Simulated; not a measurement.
# Timings for AuBr: PBE and r²SCAN

The system is a crystal of composition AuBr. A run at the r²SCAN level (4 atoms, 8×8×4 k mesh) took 21 s, on 1 thread of an Intel Xeon 6975P-C (Granite Rapids), building on an earlier run. Every run below took under a minute.

Cell: 4 atoms, space group Cmme, edges of 4.176, 4.176 and 6.341 Å, angles of 90°, 90° and 91.6°, 27.63 Å³ per atom. Single points, computed with an electronic-structure code. Settings: an 8×8×4 k mesh; no spin polarisation. Each one ran with 1 thread of an Intel Xeon 6975P-C (Granite Rapids).
- PBE-D3(BJ) (plane waves to 420 eV with PAW; also forces, stress, bands on a path, DOS, Bader charges and populations): 52 s; gap 1.32 eV, pressure 0.0 GPa
- r²SCAN (plane waves to 500 eV with PAW; started from an earlier run; also analysis of states): 21 s; gap 1.64 eV

No ratio is drawn from the two times, since the runs differ in settings.

The r²SCAN run was launched with `dft run input.yaml --threads 1 --pin off --max-ram 2560MiB --backend cpu --events-out ev --progress --plain --runs-dir out`.

Each time is the wall time of a single run on a host shared with other jobs, which makes it rough. The program was a development build of December 2026, and later builds may differ in speed. Gaps are read on the k mesh, which can miss the band edges. Results belong to these settings; their convergence is not shown here.
